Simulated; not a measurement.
How long does r²SCAN take for CH5KOSi?

CH5KOSi has 9 atoms, and is taken here as neutral and with spin multiplicity 1. A run at the r²SCAN-D4/def2-SVP level (95 basis functions) took 2.4 s, on 2 threads of an Arm Neoverse V1.

Neighbour distances: K–Si 3.10 Å, Si–C 1.94 Å, O–H 0.96 Å, C–H 1.09 to 1.10 Å. No bond of normal length joins CH3KSi and H2O, which come within 2.11 Å. Single points, run with an electronic-structure code. Hardware for each run: 2 threads of an Arm Neoverse V1.

Method     Basis                    Energy (hartree)  Wall time  Notes
r²SCAN-D4  def2-SVP (95 functions)  −1005.28247       2.4 s      no search from other starts
HF         STO-3G (37 functions)    −992.71274        0.16 s

No ratio is drawn from the two times, since the runs differ in settings.

The r²SCAN-D4/def2-SVP run was launched with:
    dft run input.yaml --threads 2 --pin off --max-ram 4350MiB --events-out events.jsonl --progress --plain --runs-dir runs

Each time is the wall time of a single run on a host shared with other jobs, which makes it rough. The program was a development build of December 2026, and later builds may differ in speed. Unless noted, its times include a search for a lower state from other starts. Results belong to these settings; their convergence is not shown here.
